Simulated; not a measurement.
# What PBE and HSE06 cost for Mo18HS36

The system is a supercell of composition Mo18HS36. A run at the HSE06 level (55 atoms, 1×1×1 shifted k mesh) needed 69 s, on one NVIDIA H100 GPU and 2 threads of an AMD EPYC 7R13 (Zen 3), building on an earlier run. Every run below took under five minutes.

Cell: 55 atoms, edges of 9.367, 9.367 and 12.083 Å, angles of 90°, 90° and 120°, 16.69 Å³ per atom. Single points with forces, computed with an electronic-structure code. Settings: a 1×1×1 shifted k mesh; spin-polarised; total moment held. Hardware for each run: one NVIDIA H100 GPU and 2 threads of an AMD EPYC 7R13 (Zen 3).
- PBE (plane waves to 550 eV with PAW (an earlier set)): 6.6 s; gap 0.32 eV, largest force 0.009 eV/Å, net moment 1.00 μB
- r²SCAN (plane waves to 500 eV with PAW (an earlier set)): 9.9 s; gap 0.55 eV, largest force 0.336 eV/Å, net moment 1.00 μB
- HSE06 (plane waves to 420 eV with PAW (an earlier set); started from an earlier run; also populations, field gradients and analysis of states): 69 s; largest force 0.601 eV/Å

No ratio to PBE is drawn for r²SCAN or HSE06, since the runs differ in settings. At one k point in this cell, the results of HSE06 may be off.

Times are wall-clock times, each measured once on a host shared with other jobs, which makes it rough. Other jobs may have used the GPU too. The times of the program are those of a development build of December 2026. With spin, its times can include a search for a lower state. Gaps lie between the cell's highest filled and lowest empty level on the k mesh. The 1×1×1 mesh is coarse, and a denser one would cost more. Results belong to these settings; their convergence is not shown here.
